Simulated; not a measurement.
Si2N2H6 at 11 levels of theory: results, times and hardware

Si2N2H6 (SMILES N#N.[SiH3][SiH3]) has 10 atoms, and is taken here as neutral and with spin multiplicity 1. A run at the CCSD(T)/def2-TZVPPD level (272 basis functions) finished in 2.0 min, on 4 threads of an Arm Neoverse V1. Every run below took under five minutes.

Neighbour distances: Si–Si 2.34 Å, N–N 1.09 Å, Si–H 1.49 Å. No bond of normal length joins N2 and Si2H6, which come within 3.19 Å. Single points, computed with an electronic-structure code. Hardware for each run: 4 threads of an Arm Neoverse V1.

Method     Basis                        Energy (hartree)  Correlation energy (hartree)  HOMO–LUMO gap (eV)  Wall time  Notes
BLYP-D4    def2-TZVPPD (272 functions)  −692.14410        –                             –                   2.4 s
PBE-D4     def2-TZVPPD (272 functions)  −691.73262        –                             –                   2.1 s
B97M-V     def2-TZVPPD (272 functions)  −691.99942        –                             –                   9.0 s
r²SCAN-D4  def2-TZVPPD (272 functions)  −692.04685        –                             –                   4.4 s
HF         STO-3G (34 functions)        −682.18651        –                             –                   0.10 s
HSE06-D4   def2-TZVPPD (272 functions)  −691.77197        –                             –                   2.9 s
PBE0-D4    def2-TZVPPD (272 functions)  −691.79168        –                             7.77                3.1 s
ωB97M-V    def2-TZVPPD (272 functions)  −692.07643        –                             –                   9.0 s
B2PLYP     def2-TZVPPD (272 functions)  −691.84419        –                             –                   6.0 s      12 frozen orbitals
MP2        def2-QZVPPD (476 functions)  −691.05936        −0.68247                      –                   18 s       12 frozen orbitals
CCSD(T)    def2-TZVPPD (272 functions)  −691.07188        −0.71708                      –                   2.0 min    12 frozen orbitals

At the same numerical settings on the same kind of machine, ωB97M-V/def2-TZVPPD took about 4.3 times as long as PBE-D4/def2-TZVPPD, B2PLYP/def2-TZVPPD about 2.8 times and CCSD(T)/def2-TZVPPD about 55 times. No ratio to PBE-D4/def2-TZVPPD is drawn for MP2/def2-QZVPPD, since the runs differ in settings.

The CCSD(T)/def2-TZVPPD run was launched with:
    dft run in.yaml --threads 4 --pin off --events-out ev --progress --plain --max-ram 9574MiB

Each time is the wall time of a single run on a host shared with other jobs, which makes it rough. The program was a development build of December 2026, and later builds may differ in speed. Unless noted, its times include a search for a lower state from other starts. Results belong to these settings; their convergence is not shown here.
